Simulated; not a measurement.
# NH2SF at 3 levels of theory: results, times and hardware

NH2SF (SMILES NSF) has 5 atoms, and is taken here as neutral and with spin multiplicity 1. A run at the CCSD(T)/def2-TZVPP level (132 basis functions) finished in 10 s, on 2 threads of an Arm Neoverse V1. Every run below took under a minute.

Neighbour distances: S–F 1.65 Å, N–S 1.61 Å, N–H 1.01 Å. Single points, computed with an electronic-structure code. Hardware for each run: 2 threads of an Arm Neoverse V1.
- PBE0 (def2-TZVPD, 141 functions; also forces): 2.0 s; energy −553.75572 hartree, HOMO–LUMO gap 6.38 eV, dipole 2.68 D
- CCSD(T) (def2-TZVPP, 132 functions; 7 frozen orbitals): 10 s; energy −553.31917 hartree, correlation energy −0.68606 hartree

No cost ratio is given, since the runs differ in settings.

Another geometry was used too. Neighbour distances: S–F 1.70 Å, N–S 1.62 Å, N–H 1.01 Å. Single point, run with an electronic-structure code. Settings: def2-SVP (56 functions); no search from other starts. r²SCAN-D4 took 0.81 s on 2 threads of an Arm Neoverse V1. Result: energy −553.60416 hartree.

The CCSD(T)/def2-TZVPP run was launched with `dft run input.yaml --threads 2 --pin off --max-ram 4350MiB --events-out events.jsonl --progress --plain --runs-dir runs`.

Each time is the wall time of a single run on a host shared with other jobs, which makes it rough. The times of the program are those of a development build of December 2026. Unless noted, its times include a search for a lower state from other starts. The results hold for the settings shown, and need not be converged.
